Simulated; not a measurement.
# Timings for InBH2OClF: LDA, CCSD(T) and more

InBH2OClF (SMILES FB(Cl)[O][InH2]) has 7 atoms, and is taken here as neutral and with spin multiplicity 1. A run at the CCSD(T)/def2-TZVPP level (213 basis functions) took 32 s, on 4 threads of an Intel Xeon 6975P-C (Granite Rapids). Every run below took under a minute.

Neighbour distances include: In–O 2.04 Å, B–Cl 1.77 Å, B–F 1.35 Å, B–O 1.31 Å. Single points, run with an electronic-structure code. Settings: core potential. Hardware for each run: 4 threads of an Intel Xeon 6975P-C (Granite Rapids).

| Method | Basis | Energy (hartree) | Correlation energy (hartree) | HOMO–LUMO gap (eV) | Dipole (D) | Wall time | Notes |
| --- | --- | --- | --- | --- | --- | --- | --- |
| LDA | def2-TZVPP (213 functions) | −848.45936 | – | 4.13 | – | 0.65 s |  |
| revPBE-D4 | def2-TZVPP (213 functions) | −851.62462 | – | 4.31 | – | 1.0 s |  |
| B97M-V | def2-TZVPP (213 functions) | −851.55776 | – | 4.72 | – | 2.6 s |  |
| r²SCAN-D4 | def2-TZVPP (213 functions) | −851.66669 | – | 4.91 | 4.27 | 2.0 s | also forces |
| HSE06-D4 | def2-TZVPP (213 functions) | −851.33861 | – | 5.71 | – | 1.6 s |  |
| PBE0-D4 | def2-TZVPP (213 functions) | −851.35695 | – | 6.47 | – | 1.4 s |  |
| ωB97X-V | def2-TZVPP (213 functions) | −851.56284 | – | 10.73 | – | 3.3 s |  |
| B2PLYP | def2-TZVPP (213 functions) | −851.25001 | – | – | – | 2.7 s | 12 frozen orbitals |
| MP2 | def2-QZVPP (383 functions) | −850.46258 | −1.30821 | – | – | 7.5 s | 12 frozen orbitals |
| RPA@PBE | def2-TZVPP (213 functions) | −850.65979 | −1.60245 | – | – | 2.6 s | 12 frozen orbitals |
| CCSD(T) | def2-TZVPP (213 functions) | −850.23902 | −1.10823 | – | – | 32 s | 12 frozen orbitals |

With matching settings and hardware, B2PLYP/def2-TZVPP took about 2.7 times as long as revPBE-D4/def2-TZVPP, RPA@PBE/def2-TZVPP about 2.6 times and CCSD(T)/def2-TZVPP about 32 times. No ratio to revPBE-D4/def2-TZVPP is drawn for r²SCAN-D4/def2-TZVPP or MP2/def2-QZVPP, since the runs differ in settings.

The CCSD(T)/def2-TZVPP run was launched with `dft run in.yaml --threads 4 --pin off --events-out ev --progress --plain --max-ram 10444MiB`.

Each time is the wall time of a single run on a host shared with other jobs, which makes it rough. The times of the program are those of a development build of December 2026. Unless noted, its times include a search for a lower state from other starts. The results hold for the settings shown, and need not be converged.
